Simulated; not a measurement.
# Timings for C4H16Sn4: PBE, MP2 and more

C4H16Sn4 has 24 atoms, and is taken here as neutral and with spin multiplicity 1. A run at the MP2/def2-SVP level (240 basis functions) finished in 6.5 s, on 4 threads of an Intel Xeon 6975P-C (Granite Rapids), building on an earlier run. Every run below took under a minute.

Neighbour distances: Sn–C 2.17 to 2.18 Å, Sn–H 1.74 Å, C–H 1.11 Å. Single points, run with an electronic-structure code. Settings: no search from other starts. Hardware for each run: 4 threads of an Intel Xeon 6975P-C (Granite Rapids).

| Method | Basis | Energy (hartree) | Correlation energy (hartree) | HOMO–LUMO gap (eV) | Wall time | Notes |
| --- | --- | --- | --- | --- | --- | --- |
| PBE-D4 | def2-SVP (240 functions) | −1018.79235 | – | 5.89 | 2.9 s | core potential; started from an earlier run |
| r²SCAN-D4 | def2-TZVP (420 functions) | −1019.47248 | – | 6.22 | 11 s | core potential; started from an earlier run; also forces |
| HF | STO-3G (144 functions) | −24012.24265 | – | 18.31 | 2.9 s |  |
| PBE0-D4 | def2-SVP (240 functions) | −1018.87735 | – | 7.74 | 5.5 s | core potential; started from an earlier run |
| MP2 | def2-SVP (240 functions) | −1015.00046 | −1.05139 | – | 6.5 s | 20 frozen orbitals; core potential; started from an earlier run |

No ratio to PBE-D4/def2-SVP is drawn for r²SCAN-D4/def2-TZVP, PBE0-D4/def2-SVP or MP2/def2-SVP, because of different settings or a start from an earlier run.

The MP2/def2-SVP run was launched with `dft run in.yaml --threads 4 --pin off --events-out ev --progress --plain --max-ram 6963MiB`.

Times are wall-clock times, each measured once on a host shared with other jobs, which makes it rough. The times of the program are those of a development build of December 2026. The results hold for the settings shown, and need not be converged.
